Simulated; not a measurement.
How long does PBE0 take for CH3GeNS?

CH3GeNS has 7 atoms, and is taken here with a charge of −1 and with spin multiplicity 2. A run at the PBE0-D4/def2-TZVPD level (201 basis functions) needed 76 s, on 4 threads of an Intel Xeon at 2.5 GHz, building on an earlier run. Every run below took under five minutes.

Neighbour distances: Ge–N 1.83 Å, C–S 1.59 Å, C–N 1.21 Å, Ge–H 1.55 Å. Single points, run with an electronic-structure code. Settings: def2-TZVPD (201 functions); unrestricted; no search from other starts; started from an earlier run. Each one ran with 4 threads of an Intel Xeon at 2.5 GHz.

Method     Energy (hartree)  Wall time
PBE-D4     −2569.29636       41 s
r²SCAN-D4  −2569.79641       84 s
PBE0-D4    −2569.37048       76 s

No ratio to PBE-D4 is drawn for r²SCAN-D4 or PBE0-D4, because of a start from an earlier run. The highest filled level lies above zero in at least one run, where the extra charge is then held only by the finite basis.

The PBE0-D4 run was launched with:
    dft run in.yaml --threads 4 --pin off --events-out ev --progress --plain --max-ram 3916MiB

Each time is the wall time of a single run on a shared host, where other jobs can slow it. The program was a development build of December 2026, and later builds may differ in speed. The results hold for the settings shown, and need not be converged.
